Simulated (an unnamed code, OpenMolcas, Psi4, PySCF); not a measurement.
How long does CCSD(T) take for NOBr?

NOBr (SMILES O=NBr) has 3 atoms, and is taken here as neutral and with spin multiplicity 1.

Neighbour distances: N–Br 1.98 Å, N–O 1.16 Å. Single points, run with the unnamed code. Settings: STO-3G (28 functions). Each one ran with 1 thread of an Arm Neoverse V1.

Method    Energy (hartree)  Correlation energy (hartree)  Wall time  Notes
PBE       −2673.58559       –                             1.4 s
SVWN5     −2669.41259       –                             0.81 s
r²SCAN    −2674.19938       –                             3.9 s
HF        −2672.15868       –                             0.22 s
HSE06     −2673.79871       –                             1.6 s
PBE0      −2673.80298       –                             1.3 s
ωB97M-V   −2674.24425       –                             17 s
B2PLYP    −2673.64789       –                             2.0 s      11 frozen orbitals
MP2       −2672.30265       −0.14397                      0.30 s     11 frozen orbitals
RPA@PBE   −2672.39281       −0.26788                      1.8 s      11 frozen orbitals
CCSD(T)   −2672.32727       −0.16859                      0.40 s     11 frozen orbitals
CCSDT     −2672.32917       −0.17050                      0.97 s     11 frozen orbitals
CCSDT(Q)  −2672.32998       −0.17130                      1.5 s      11 frozen orbitals
full CI   −2672.33009       –                             1.5 s      11 frozen orbitals

At the same numerical settings on the same kind of machine, ωB97M-V took about 12 times as long as PBE, RPA@PBE about 1.3 times and full CI about 1.1 times. No ratio to PBE is drawn for some of the others, because of different settings, a very short run or possibly different loads on the hosts. CCSDT(Q) lies 2.71 millihartree below CCSD(T).

The geometry is the same as above. Single points, run with PySCF 2.14.0. Settings: STO-6G (28 functions). Hardware for each run: 1 thread of an AMD EPYC 7R43 (Zen 3).

Method    Energy (hartree)  Correlation energy (hartree)  HOMO–LUMO gap (eV)  Dipole (D)  Notes
PBE       −2689.87130       –                             1.96                0.78
r²SCAN    −2690.49096       –                             2.29                0.82
B3LYP     −2690.39289       –                             3.97                0.80
B2PLYP    −2689.89857       –                             –                   –           11 frozen orbitals
MP2       −2688.50491       −0.14499                      –                   –           11 frozen orbitals
CISD      −2688.51469       −0.15477                      –                   –           11 frozen orbitals
CCSD(T)   −2688.53000       −0.17007                      –                   –           11 frozen orbitals
CCSDT(Q)  −2688.53278       −0.17286                      –                   –           11 frozen orbitals

CCSDT(Q) lies 2.78 millihartree below CCSD(T).

Another geometry was used too. Neighbour distances: N–Br 2.12 Å, N–O 1.13 Å. Single points, computed with Psi4 1.11. Settings: def2-TZVP (110 functions).

Method     Energy (hartree)  Correlation energy (hartree)  HOMO–LUMO gap (eV)  Dipole (D)  Hardware                                                Notes
revPBE     −2703.87220       –                             2.15                1.78        1 thread, Intel Xeon at 2.5 GHz (Skylake/Cascade Lake)  also forces
r²SCAN     −2704.03729       –                             2.46                1.88        1 thread, Intel Xeon at 2.5 GHz (Skylake/Cascade Lake)  also forces
HF         −2701.67724       –                             11.99               2.07        1 thread, Intel Xeon at 2.5 GHz (Skylake/Cascade Lake)
CAM-B3LYP  −2704.18227       –                             6.95                1.90        1 thread, Intel Xeon at 2.5 GHz (Skylake/Cascade Lake)  also forces
B2PLYP     −2703.64275       –                             –                   –           1 thread, Intel Xeon at 2.5 GHz (Skylake/Cascade Lake)  11 frozen orbitals; density fitting for correlation
MP2        −2702.39406       −0.71682                      –                   –           1 thread, Intel Xeon at 2.5 GHz (Skylake/Cascade Lake)  11 frozen orbitals
MP3        −2702.38191       −0.70467                      –                   –           1 thread, Intel Xeon Platinum 8259CL (Cascade Lake)     11 frozen orbitals
CCSD       −2702.39041       −0.71316                      –                   –           1 thread, Intel Xeon at 2.5 GHz (Skylake/Cascade Lake)  11 frozen orbitals

MP2 gives 101 % of the correlation energy of CCSD.

The geometry is the same as just above. Single points, run with OpenMolcas 26.06. Settings: def2-TZVP (110 functions). Each one ran with 1 thread of an Arm Neoverse V1.

Method   Energy (hartree)  Correlation energy (hartree)  HOMO–LUMO gap (eV)  Dipole (D)  Notes
PBE      −2703.60783       –                             2.13                1.74        also forces
r²SCAN   −2704.03724       –                             2.46                1.88        also forces
HF       −2701.67724       –                             11.99               2.07        also forces
PBE0     −2703.67003       –                             4.45                1.92        also forces
B2PLYP   −2703.64274       –                             –                   –           11 frozen orbitals
MP2      −2702.39406       −0.71682                      –                   –           11 frozen orbitals
CCSD(T)  −2702.42696       −0.74972                      –                   –           11 frozen orbitals; Cholesky decomposition

The CCSD(T)/def2-TZVP run was launched with:
    pymolcas run.inp > run.log

Times are wall-clock times, each measured once on a shared host, where other jobs can slow it. The times of the unnamed code are those of a development build of December 2026. Unless noted, its times include a search for a lower state from other starts. Results belong to these settings; their convergence is not shown here.
